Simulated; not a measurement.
CHGeNSb at 2 levels of theory: results, times and hardware

CHGeNSb (SMILES N=[C]=[Ge]=[Sb]) has 5 atoms, and is taken here as neutral and with spin multiplicity 2. A run at the CCSD(T)/def2-SVP level (91 basis functions) needed 19 s, on 2 threads of an Intel Xeon 6975P-C (Granite Rapids). Every run below took under a minute.

Neighbour distances: Ge–Sb 2.54 Å, Ge–C 1.97 Å, C–N 1.20 Å, N–H 1.01 Å. Single points, computed with an electronic-structure code. Settings: unrestricted; core potential. Each one ran with 2 threads of an Intel Xeon 6975P-C (Granite Rapids).

Method   Basis                       Energy (hartree)  Correlation energy (hartree)  Wall time  Notes
MP2      def2-TZVPP (174 functions)  −2408.40849       −0.88497                      19 s       15 frozen orbitals
CCSD(T)  def2-SVP (91 functions)     −2407.77128       −0.62945                      19 s       15 frozen orbitals

No ratio is drawn from the two times, since the runs differ in settings. ⟨S²⟩ of the unrestricted determinant reaches 1.46, against 0.75 for a pure spin state.

The CCSD(T)/def2-SVP run was launched with:
    dft run input.yaml --threads 2 --pin off --max-ram 4350MiB --events-out events.jsonl --progress --plain --runs-dir runs

Each time is the wall time of a single run on a host shared with other jobs, which makes it rough. The program was a development build of December 2026, and later builds may differ in speed. Unless noted, its times include a search for a lower state from other starts. The results hold for the settings shown, and need not be converged.
